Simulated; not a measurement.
# CH7BO2: results and run times by method

CH7BO2 has 11 atoms, and is taken here as neutral and with spin multiplicity 1. A geometry optimisation at the B3LYP-D4/def2-SVP level (91 basis functions) finished in 69 s, on 2 threads of an Arm Neoverse V1. Every run below took under five minutes.

Neighbour distances at the start: B–O 1.36 to 1.39 Å, O–H 0.97 Å, C–H 1.10 Å, B–H 1.20 Å. No bond of normal length joins BH3O2 and CH4, which come within 2.22 Å. Geometry optimisation, computed with an electronic-structure code. Settings: def2-SVP (91 functions). B3LYP-D4 took 69 s on 2 threads of an Arm Neoverse V1. Result: energy −217.56636 hartree, dipole 3.07 D.

Neighbour distances at the start: B–O 1.36 to 1.39 Å, O–H 0.97 to 0.98 Å, C–H 1.10 to 1.11 Å, B–H 1.22 Å. No bond of normal length joins BH3O2 and CH4, which come within 2.22 Å. Geometry optimisation, run with an electronic-structure code. Settings: def2-SVP (91 functions). PBE took 33 s on 2 threads of an Arm Neoverse V1. Result: energy −217.28161 hartree, dipole 1.61 D.

The B3LYP-D4 run was launched with `dft run input.yaml --threads 2 --pin off --max-ram 3072MiB --backend cpu --events-out ev --progress --plain --runs-dir out`.

Each time is the wall time of a single run on a shared host, where other jobs can slow it. The program was a development build of December 2026, and later builds may differ in speed. Unless noted, its times include a search for a lower state from other starts. The results hold for the settings shown, and need not be converged.
